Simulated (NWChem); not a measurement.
# What PBE and B3LYP cost for C4H3N

C4H3N (SMILES N#CC1=CC1) has 8 atoms, and is taken here as neutral and with spin multiplicity 1. A run at the B3LYP/6-31G* level (81 basis functions) needed 33 s in NWChem, on 1 thread of an Intel Xeon Platinum 8488C (Sapphire Rapids). Every run below took under a minute.

Neighbour distances: C–N 1.15 Å, C–C 1.31 to 1.52 Å, C–H 1.06 to 1.08 Å. Single points with forces, run with NWChem 7.3.0. Each run used 1 thread of an Intel Xeon Platinum 8488C (Sapphire Rapids).

| Method | Basis | Energy (hartree) | HOMO–LUMO gap (eV) | Dipole (D) | Wall time | Notes |
| --- | --- | --- | --- | --- | --- | --- |
| PBE | STO-3G (28 functions) | −205.97180 | 4.87 | 2.97 | 27 s |  |
| r²SCAN | 6-31G** (85 functions) | −208.73825 | 4.34 | 3.93 | 50 s |  |
| HF | 3-21G (51 functions) | −206.38093 | 12.55 | 4.04 | 2.6 s |  |
| B3LYP | 6-31G* (81 functions) | −208.86289 | 5.72 | 3.86 | 33 s | Cartesian functions |

No ratio to PBE/STO-3G is drawn for r²SCAN/6-31G** or B3LYP/6-31G*, since the runs differ in settings.

The B3LYP/6-31G* run was launched with `nwchem c4h3n.nw > c4h3n.out`.

Times are wall-clock times, each measured once on a host shared with other jobs, which makes it rough. Results belong to these settings; their convergence is not shown here.
